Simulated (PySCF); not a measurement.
# What BLYP and PBE0 cost for C4H4ClN3S

C4H4ClN3S (SMILES CSc1cc(Cl)nnn1) has 13 atoms, and is taken here as neutral and with spin multiplicity 1. A TDDFT calculation at the PBE0/def2-SVPD level (226 basis functions) needed 38 s in PySCF, on 1 thread of an Arm Neoverse V2. Every run below took under five minutes.

Neighbour distances include: C–Cl 1.71 Å, C–S 1.73 to 1.81 Å, N–N 1.28 Å, C–N 1.33 to 1.34 Å. TDDFT calculations with polarisability, computed with PySCF 2.14.0 (with in-house routines). Settings: def2-SVPD (226 functions); density fitting.

| Method | Lowest singlet excitation (eV) | HOMO–LUMO gap (eV) | Wall time | Hardware | Notes |
| --- | --- | --- | --- | --- | --- |
| BLYP | 2.90 | 2.57 | 39 s | 1 thread, Arm Neoverse V2 | 1 singlet |
| CAM-B3LYP | 3.58 | 7.62 | 91 s | 1 thread, Arm Neoverse N1 | 8 singlets and 3 triplets; also fields on a grid |
| PBE0 | 3.42 | 5.13 | 38 s | 1 thread, Arm Neoverse V2 | 6 singlets and 2 triplets |

No ratio to BLYP is drawn for CAM-B3LYP or PBE0, since the runs differ in hardware or settings.

Each time is the wall time of a single run on a host shared with other jobs, which makes it rough. The results hold for the settings shown, and need not be converged.
